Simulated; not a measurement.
Timings for KTl2Bi: PBE and r²SCAN

The system is a crystal of composition KTl2Bi. A relaxation of cell and atoms at the r²SCAN level (4 atoms, 8×8×8 k mesh) took 35 s, on 1 thread of an Arm Neoverse V2.

Starting cell: 4 atoms, space group Fm-3m, edges of 5.730 Å, angles of 60°, 33.26 Å³ per atom. Relaxations of cell and atoms, computed with an electronic-structure code. Settings: an 8×8×8 k mesh; no spin polarisation.

Method  Basis        Relaxed volume (Å³/atom)  Gap (eV)  Wall time  Hardware
PBE     PAW, 420 eV  34.11                     none      6.6 s      1 thread, AMD EPYC 9R45 (Zen 5)
r²SCAN  PAW, 500 eV  33.09                     none      35 s       1 thread, Arm Neoverse V2

No cost ratio is given, since the runs differ in hardware and settings.

The r²SCAN run was launched with:
    dft run input.yaml --threads 1 --pin off --max-ram 2560MiB --backend cpu --events-out ev --progress --plain --runs-dir out

Each time is the wall time of a single run on a host shared with other jobs, which makes it rough. The times of the program are those of a development build of December 2026. The results hold for the settings shown, and need not be converged.
